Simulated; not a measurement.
# The cost of calculations on AlH2OF

AlH2OF has 5 atoms, and is taken here as neutral and with spin multiplicity 1. A run at the CCSD(T)/def2-TZVPP level (132 basis functions) finished in 11 s, on 2 threads of an Arm Neoverse V1. Every run below took under a minute.

Neighbour distances: Al–O 1.66 Å, F–H 0.93 Å, O–H 0.95 Å. No bond of normal length joins AlHO and HF, which come within 2.52 Å. Single points, run with an electronic-structure code. Settings: def2-TZVPP (132 functions). Each one ran with 2 threads of an Arm Neoverse V1.

| Method | Energy (hartree) | Correlation energy (hartree) | HOMO–LUMO gap (eV) | Wall time | Notes |
| --- | --- | --- | --- | --- | --- |
| PBE-D4 | −418.52258 | – | – | 0.95 s |  |
| r²SCAN-D4 | −418.71932 | – | – | 2.2 s |  |
| B3LYP-D4 | −418.86311 | – | – | 1.3 s |  |
| PBE0-D4 | −418.54039 | – | 6.09 | 1.1 s |  |
| ωB97M-V | −418.76911 | – | – | 4.2 s |  |
| CCSD(T) | −418.12062 | −0.60547 | – | 11 s | 7 frozen orbitals |

On like hardware and at like settings, ωB97M-V took about 1.9 times as long as r²SCAN-D4, and CCSD(T) about 4.9 times.

The CCSD(T) run was launched with `dft run in.yaml --threads 2 --pin off --events-out ev --progress --plain --max-ram 4352MiB`.

Times are wall-clock times, each measured once on a host shared with other jobs, which makes it rough. The program was a development build of December 2026, and later builds may differ in speed. Unless noted, its times include a search for a lower state from other starts. Results belong to these settings; their convergence is not shown here.
